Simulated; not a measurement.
Timings for C3H12FN3Ti: LDA, CCSD(T) and more

C3H12FN3Ti has 20 atoms, and is taken here as neutral and with spin multiplicity 1. A run at the CCSD(T)/def2-TZVPP level (449 basis functions) took 31 s, on one NVIDIA H100 GPU and 4 threads of an AMD EPYC 7R13 (Zen 3).

Neighbour distances include: Ti–F 1.80 Å, Ti–N 1.88 Å, Ti–C 2.94 Å, C–N 1.44 to 1.45 Å. Single points, computed with an electronic-structure code. Each one ran with one NVIDIA H100 GPU and 4 threads of an AMD EPYC 7R13 (Zen 3).

Method      Basis                       Energy (hartree)  Correlation energy (hartree)  HOMO–LUMO gap (eV)  Dipole (D)  Wall time  Notes
LDA         def2-TZVPP (449 functions)  −1230.29092       –                             3.45                –           2.2 s
revPBE-D4   def2-TZVPP (449 functions)  −1235.26677       –                             3.53                –           2.6 s
B97M-V      def2-TZVPP (449 functions)  −1235.15580       –                             3.92                –           3.3 s
r²SCAN-D4   def2-TZVPP (449 functions)  −1235.20625       –                             3.86                2.38        3.3 s      also forces
HSE06-D4    def2-TZVPP (449 functions)  −1234.77015       –                             5.00                –           2.8 s
PBE0-D4     def2-TZVPP (449 functions)  −1234.79939       –                             5.78                –           2.4 s
r²SCAN0-D4  def2-TZVPP (449 functions)  −1235.11367       –                             6.04                –           2.5 s
B2PLYP      def2-TZVPP (449 functions)  −1234.96824       –                             –                   –           4.0 s      12 frozen orbitals
MP2         def2-QZVPP (852 functions)  −1234.10807       −2.00518                      –                   –           6.0 s      12 frozen orbitals
RPA@PBE     def2-TZVPP (449 functions)  −1234.90001       −2.97661                      –                   –           6.0 s      12 frozen orbitals
CCSD(T)     def2-TZVPP (449 functions)  −1234.07046       −2.00092                      –                   –           31 s       12 frozen orbitals

No ratio to LDA/def2-TZVPP is drawn for the higher levels, because of different settings or a GPU on a shared host.

The CCSD(T)/def2-TZVPP run was launched with:
    dft run in.yaml --threads 4 --pin off --events-out ev --progress --plain --max-ram 46080MiB --backend cuda --devices 0, --max-vram 37GiB

Each time is the wall time of a single run on a shared host, where other jobs can slow it. Other jobs may have used the GPU too. The times of the program are those of a development build of December 2026. Unless noted, its times include a search for a lower state from other starts. Results belong to these settings; their convergence is not shown here.
